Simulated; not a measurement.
# How long does r²SCAN take for Ti2C?

The system is a crystal of composition Ti2C. A run at the r²SCAN level (6 atoms, 12×10×6 k mesh) took 46 s, on 4 threads of an Arm Neoverse V2. Every run below took under a minute.

Cell: 6 atoms, space group Pmmn, edges of 3.076, 4.275 and 6.059 Å, angles of 90°, 13.28 Å³ per atom. Single points with forces and stress, computed with an electronic-structure code. Settings: no spin polarisation. Each one ran with 4 threads of an Arm Neoverse V2.

| Method | Basis | k mesh | Gap (eV) | Pressure (GPa) | Largest force (eV/Å) | Wall time | Notes |
| --- | --- | --- | --- | --- | --- | --- | --- |
| LDA | PAW, 420 eV | 12×10×6 | none | −9.7 | 0.335 | 32 s | also bands on a path, DOS, Bader charges, populations and fields on a grid |
| PBE | PAW, 420 eV | 6×4×4 | none | 0.0 | 0.036 | 1.4 s |  |
| r²SCAN | PAW, 500 eV | 12×10×6 | none | −1.1 | 0.093 | 46 s | also bands on a path, DOS, Bader charges, populations and fields on a grid |

No ratio to PBE is drawn for r²SCAN, since the runs differ in settings.

The r²SCAN run was launched with `dft run input.yaml --threads 4 --pin off --max-ram 8192MiB --backend cpu --events-out ev --progress --plain --runs-dir out`.

Times are wall-clock times, each measured once on a shared host, where other jobs can slow it. The times of the program are those of a development build of December 2026. Results belong to these settings; their convergence is not shown here.
